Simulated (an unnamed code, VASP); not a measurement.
# Timings for PtSeS: PBE, HSE06 and more

The system is a slab of composition PtSeS. A run at the HSE06 level (3 atoms, 6×6×1 k mesh) needed 34 s in the unnamed code, on one NVIDIA H100 GPU and 2 threads of an AMD EPYC 7R13 (Zen 3).

Cell: 3 atoms, edges of 3.620, 3.620 and 29.874 Å, angles of 90°, 90° and 120°. Single points with forces, stress and bands on a path, run with the unnamed code. Settings: no spin polarisation.

| Method | Basis | k mesh | Gap (eV) | Largest force (eV/Å) | Wall time | Hardware | Notes |
| --- | --- | --- | --- | --- | --- | --- | --- |
| PBE | PAW, 420 eV | 12×12×1 | 1.57 | 0.205 | 12 s | 2 threads, AMD EPYC 7R13 (Zen 3) | also fields on a grid |
| r²SCAN | PAW, 500 eV | 12×12×1 | 1.79 | 0.000 | 20 s | 2 threads, AMD EPYC 7R13 (Zen 3) | also fields on a grid |
| HF | PAW, 420 eV | 6×6×1 | 7.91 | 0.162 | 57 s | 1 × NVIDIA H100 + 2 threads, AMD EPYC 7R13 (Zen 3) |  |
| HSE06 | PAW, 420 eV | 6×6×1 | 2.49 | 0.295 | 34 s | 1 × NVIDIA H100 + 2 threads, AMD EPYC 7R13 (Zen 3) |  |
| PBE0 | PAW, 420 eV | 6×6×1 | 3.19 | 0.290 | 25 s | 1 × NVIDIA H100 + 2 threads, AMD EPYC 7R13 (Zen 3) |  |

No ratio to PBE is drawn for r²SCAN, HSE06 or PBE0, since the runs differ in hardware or settings.

The cell is the same as above. Single points with forces and stress, computed with VASP 6.6.1. Settings: a 6×6×1 k mesh; no spin polarisation.

| Method | Basis | Gap (eV) | Largest force (eV/Å) |
| --- | --- | --- | --- |
| PBE | PAW (Pt, S, Se), 400 eV | 1.73 | 0.189 |
| r²SCAN | PAW (Pt, S, Se), 440 eV | 1.92 | 0.019 |
| HSE06 | PAW (Pt, S, Se), 400 eV | 2.48 | 0.313 |

From PBE to HSE06 the gap goes from 1.73 to 2.48 eV.

The starting cell is the same as above. Relaxation of the atoms and part of the cell, computed with the unnamed code. Settings: plane waves to 420 eV with PAW; a 6×6×1 k mesh; no spin polarisation. HSE06 took 2.2 min on one NVIDIA H100 GPU and 2 threads of an AMD EPYC 7R13 (Zen 3). Result: gap 2.55 eV.

Another structure of this composition, at the start: 3 atoms, edges of 3.660, 3.660 and 29.874 Å, angles of 90°, 90° and 120°. Relaxations of the atoms and part of the cell, run with the unnamed code. Settings: a 12×12×1 k mesh; no spin polarisation. Hardware for each run: one NVIDIA H100 GPU and 2 threads of an AMD EPYC 7R13 (Zen 3).

| Method | Basis | Gap (eV) | Wall time |
| --- | --- | --- | --- |
| LDA | PAW, 420 eV | 1.52 | 20 s |
| r²SCAN | PAW, 500 eV | 1.79 | 7.0 s |

No ratio is drawn from the two times, since the runs differ in settings.

Each step of the HSE06 (VASP) run was launched with `mpirun -np 1 vasp_std > vasp.out`.

Each time is the wall time of a single run on a shared host, where other jobs can slow it. Other jobs may have used the GPU too. The times of the unnamed code are those of a development build of December 2026. Gaps lie between the cell's highest filled and lowest empty level on the k mesh. Results belong to these settings; their convergence is not shown here.
